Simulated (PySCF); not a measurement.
# What OLYP and PBE0 cost for C6H7N

C6H7N (SMILES C#CC1C=CCN1) has 14 atoms, and is taken here as neutral and with spin multiplicity 1. A TDDFT calculation at the PBE0/def2-SVPD level (196 basis functions) needed 25 s in PySCF, on 1 thread of an AMD EPYC 7B13 (Zen 3).

Neighbour distances: C–N 1.46 to 1.47 Å, C–C 1.20 to 1.51 Å, N–H 1.01 Å, C–H 1.05 to 1.10 Å. TDDFT calculations with polarisability, computed with PySCF 2.14.0 (with in-house routines). Settings: density fitting. Each run used 1 thread of an AMD EPYC 7B13 (Zen 3).
- OLYP (Sadlej pVTZ, 231 functions; 1 singlet; Tamm–Dancoff): 49 s; lowest singlet excitation 4.23 eV, HOMO–LUMO gap 4.20 eV
- PBE0 (def2-SVPD, 196 functions; 6 singlets and 2 triplets; also fields on a grid): 25 s; lowest singlet excitation 5.34 eV, HOMO–LUMO gap 6.61 eV

No ratio is drawn from the two times, since the runs differ in settings.

Times are wall-clock times, each measured once on a host shared with other jobs, which makes it rough. The results hold for the settings shown, and need not be converged.
